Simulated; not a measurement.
C7H14: results and run times by method

C7H14 (SMILES CC1CCCCC1) has 21 atoms, and is taken here as neutral and with spin multiplicity 3, which need not be its ground state. A run at the PBE0-D4/def2-TZVP level (301 basis functions) took 95 s, on 4 threads of an Arm Neoverse V1. Every run below took under five minutes.

Neighbour distances: C–C 1.52 to 1.53 Å, C–H 1.09 to 1.10 Å. Single points, computed with an electronic-structure code. Settings: unrestricted.

Method   Basis                   Energy (hartree)  Correlation energy (hartree)  Wall time  Hardware                    Notes
HF       6-31G* (133 functions)  −272.86154        –                             24 s       4 threads, Arm Neoverse V1
MP2      STO-3G (49 functions)   −269.82920        −0.34762                      2.5 s      4 threads, Arm Neoverse V2  7 frozen orbitals
CCSD(T)  STO-3G (49 functions)   −270.02418        −0.54261                      5.7 s      4 threads, Arm Neoverse V2  7 frozen orbitals

No ratio to HF/6-31G* is drawn for MP2/STO-3G or CCSD(T)/STO-3G, since the runs differ in hardware and settings. MP2/STO-3G gives 64 % of the correlation energy of CCSD(T)/STO-3G.

Another geometry was used too. Neighbour distances: C–C 1.52 to 1.53 Å, C–H 1.10 to 1.11 Å. Single points, computed with an electronic-structure code. Settings: def2-TZVP (301 functions); unrestricted; no search from other starts. Each one ran with 4 threads of an Arm Neoverse V1.

Method   Energy (hartree)  Wall time  Notes
PBE-D4   −274.63653        23 s       started from an earlier run
PBE0-D4  −274.66318        95 s

No cost ratio is given, since the runs differ in settings.

The PBE0-D4/def2-TZVP run was launched with:
    dft run in.yaml --threads 4 --pin off --events-out ev --progress --plain --max-ram 4787MiB

Each time is the wall time of a single run on a host shared with other jobs, which makes it rough. The times of the program are those of a development build of December 2026. Unless noted, its times include a search for a lower state from other starts. The results hold for the settings shown, and need not be converged.
